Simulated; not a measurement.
# BF3 at 2 levels of theory: results, times and hardware

The system is a crystal of composition BF3. A run at the r²SCAN level (8 atoms, 6×6×6 k mesh) took 19 s, on 1 thread of an Arm Neoverse V1.

Cell: 8 atoms, space group R-3c, edges of 6.379 Å, angles of 50.4°, 17.74 Å³ per atom. Single points, run with an electronic-structure code. Settings: a 6×6×6 k mesh; no spin polarisation. Each one ran with 1 thread of an Arm Neoverse V1.

| Method | Basis | Gap (eV) | Pressure (GPa) | Largest force (eV/Å) | Wall time | Notes |
| --- | --- | --- | --- | --- | --- | --- |
| PBE | PAW, 420 eV | 7.91 | – | – | 20 s | started from an earlier run; also bands on a path |
| r²SCAN | PAW, 500 eV | 8.88 | −2.2 | 0.543 | 19 s | also forces and stress |

No ratio is drawn from the two times, since the runs differ in settings. The forces show that the atoms are well away from equilibrium.

The r²SCAN run was launched with `dft run input.yaml --threads 1 --pin off --max-ram 2560MiB --backend cpu --events-out ev --progress --plain --runs-dir out`.

Each time is the wall time of a single run on a shared host, where other jobs can slow it. The program was a development build of December 2026, and later builds may differ in speed. Gaps are read on the k mesh, which can miss the band edges. Results belong to these settings; their convergence is not shown here.
